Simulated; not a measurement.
# What revPBE0 and BHLYP cost for C2H9N2P

C2H9N2P has 14 atoms, and is taken here with a charge of +1 and with spin multiplicity 2. A run at the BHLYP/aug-cc-pVTZ level (441 basis functions) finished in 2.2 min, on 4 threads of an Arm Neoverse V1. Every run below took under five minutes.

Neighbour distances include: P–N 1.69 to 1.70 Å, C–N 1.45 Å, C–C 1.52 Å, P–H 1.42 Å. Single point with forces, computed with an electronic-structure code. Settings: cc-pVDZ (119 functions); unrestricted. revPBE0 took 6.5 s on 4 threads of an Arm Neoverse V1. Result: energy −532.04039 hartree.

Another geometry was used too. Neighbour distances include: P–N 1.50 to 1.57 Å, C–N 1.57 Å, C–C 1.73 Å, P–H 1.46 Å. The geometry need not be a minimum. Single point, run with an electronic-structure code. Settings: aug-cc-pVTZ (441 functions); restricted open-shell. BHLYP took 2.2 min on 4 threads of an Arm Neoverse V1. Result: energy −532.01262 hartree.

The BHLYP/aug-cc-pVTZ run was launched with `dft run in.yaml --threads 4 --pin off --events-out ev --progress --plain --max-ram 10444MiB`.

Each time is the wall time of a single run on a shared host, where other jobs can slow it. The program was a development build of December 2026, and later builds may differ in speed. Unless noted, its times include a search for a lower state from other starts. The results hold for the settings shown, and need not be converged.
